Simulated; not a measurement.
# NaAlHSOBr at 2 levels of theory: results, times and hardware

NaAlHSOBr has 6 atoms, and is taken here as neutral and with spin multiplicity 3, which need not be its ground state. A run at the PBE0/def2-TZVPD level (230 basis functions) finished in 3.0 min, on 2 threads of an AMD EPYC (Zen 3).

Neighbour distances include: Al–Br 2.27 Å, Al–S 2.09 Å, Na–S 2.63 Å, Na–Al 2.90 Å. Single point, computed with an electronic-structure code. Settings: def2-TZVPD (230 functions); unrestricted. PBE0 took 3.0 min on 2 threads of an AMD EPYC (Zen 3). Result: energy −3452.32414 hartree.

Another geometry was used too. Neighbour distances include: Al–Br 2.27 Å, Al–S 2.12 Å, Na–S 2.54 Å, Na–Al 2.93 Å. Single point, run with an electronic-structure code. Settings: def2-SVP (102 functions); unrestricted; no search from other starts. r²SCAN-D4 took 17 s on 2 threads of an AMD EPYC (Zen 3). Result: energy −3452.24163 hartree.

The PBE0/def2-TZVPD run was launched with `dft run input.yaml --threads 2 --pin off --max-ram 4350MiB --events-out events.jsonl --progress --plain --runs-dir runs`.

Times are wall-clock times, each measured once on a shared host, where other jobs can slow it. The program was a development build of December 2026, and later builds may differ in speed. Unless noted, its times include a search for a lower state from other starts. The results hold for the settings shown, and need not be converged.
